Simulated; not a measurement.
# How long does CCSD(T) take for NbNH4O3?

NbNH4O3 (SMILES [NH]=[Nb]([OH])([OH])[OH]) has 9 atoms, and is taken here as neutral and with spin multiplicity 1. A run at the CCSD(T)/def2-TZVPP level (236 basis functions) finished in 57 s, on 4 threads of an Intel Xeon 6975P-C (Granite Rapids). Every run below took under a minute.

Neighbour distances: Nb–O 1.90 to 1.92 Å, Nb–N 1.75 Å, O–H 0.96 Å, N–H 1.01 Å. Single points, computed with an electronic-structure code. Settings: core potential. Each one ran with 4 threads of an Intel Xeon 6975P-C (Granite Rapids).

| Method | Basis | Energy (hartree) | Correlation energy (hartree) | HOMO–LUMO gap (eV) | Dipole (D) | Wall time | Notes |
| --- | --- | --- | --- | --- | --- | --- | --- |
| BLYP-D4 | def2-TZVPP (236 functions) | −340.09349 | – | 4.53 | – | 1.1 s |  |
| revPBE-D4 | def2-TZVPP (236 functions) | −340.12236 | – | 4.58 | – | 1.1 s |  |
| B97M-V | def2-TZVPP (236 functions) | −340.06426 | – | 5.07 | – | 3.3 s |  |
| r²SCAN-D4 | def2-TZVPP (236 functions) | −340.03764 | – | 5.00 | 2.20 | 2.1 s | also forces |
| HSE06-D4 | def2-TZVPP (236 functions) | −339.80655 | – | 6.08 | – | 1.6 s |  |
| LC-ωPBE | def2-TZVPP (236 functions) | −339.97296 | – | 11.57 | – | 1.4 s |  |
| PBE0-D4 | def2-TZVPP (236 functions) | −339.82031 | – | 6.87 | – | 1.4 s |  |
| B2PLYP | def2-TZVPP (236 functions) | −339.87322 | – | – | – | 3.3 s | 4 frozen orbitals |
| MP2 | def2-QZVPP (429 functions) | −339.58554 | −1.53596 | – | – | 9.5 s | 4 frozen orbitals |
| RPA@PBE | def2-TZVPP (236 functions) | −340.02744 | −2.08107 | – | – | 3.3 s | 4 frozen orbitals |
| CCSD(T) | def2-TZVPP (236 functions) | −339.48662 | −1.45492 | – | – | 57 s | 4 frozen orbitals |

With matching settings and hardware, B2PLYP/def2-TZVPP took about 3.1 times as long as BLYP-D4/def2-TZVPP, RPA@PBE/def2-TZVPP about 3.2 times and CCSD(T)/def2-TZVPP about 54 times. No ratio to BLYP-D4/def2-TZVPP is drawn for r²SCAN-D4/def2-TZVPP or MP2/def2-QZVPP, since the runs differ in settings.

The CCSD(T)/def2-TZVPP run was launched with `dft run in.yaml --threads 4 --pin off --events-out ev --progress --plain --max-ram 10444MiB`.

Times are wall-clock times, each measured once on a shared host, where other jobs can slow it. The program was a development build of December 2026, and later builds may differ in speed. Unless noted, its times include a search for a lower state from other starts. The results hold for the settings shown, and need not be converged.
